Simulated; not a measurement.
# LiSiNHTe: results and run times by method

LiSiNHTe has 5 atoms, and is taken here as neutral and with spin multiplicity 2. A run at the r²SCAN-D4/def2-SVP level (72 basis functions) took 7.2 s, on 1 thread of an Arm Neoverse V1.

Neighbour distances include: Si–Te 2.55 Å, N–Te 2.03 Å, Li–Te 2.71 Å, Si–N 1.67 Å. Single points, computed with an electronic-structure code. Settings: unrestricted. Each run used 1 thread of an Arm Neoverse V1.

| Method | Basis | Energy (hartree) | Wall time | Notes |
| --- | --- | --- | --- | --- |
| r²SCAN-D4 | def2-SVP (72 functions) | −620.18974 | 7.2 s | no search from other starts; core potential |
| HF | STO-3G (47 functions) | −6894.36117 | 4.5 s |  |

No cost ratio is given, since the runs differ in settings. ⟨S²⟩ of the unrestricted determinant reaches 0.90, against 0.75 for a pure spin state.

The r²SCAN-D4/def2-SVP run was launched with `dft run input.yaml --threads 1 --pin off --max-ram 2610MiB --events-out events.jsonl --progress --plain --runs-dir runs`.

Times are wall-clock times, each measured once on a host shared with other jobs, which makes it rough. The times of the program are those of a development build of December 2026. Unless noted, its times include a search for a lower state from other starts. Results belong to these settings; their convergence is not shown here.
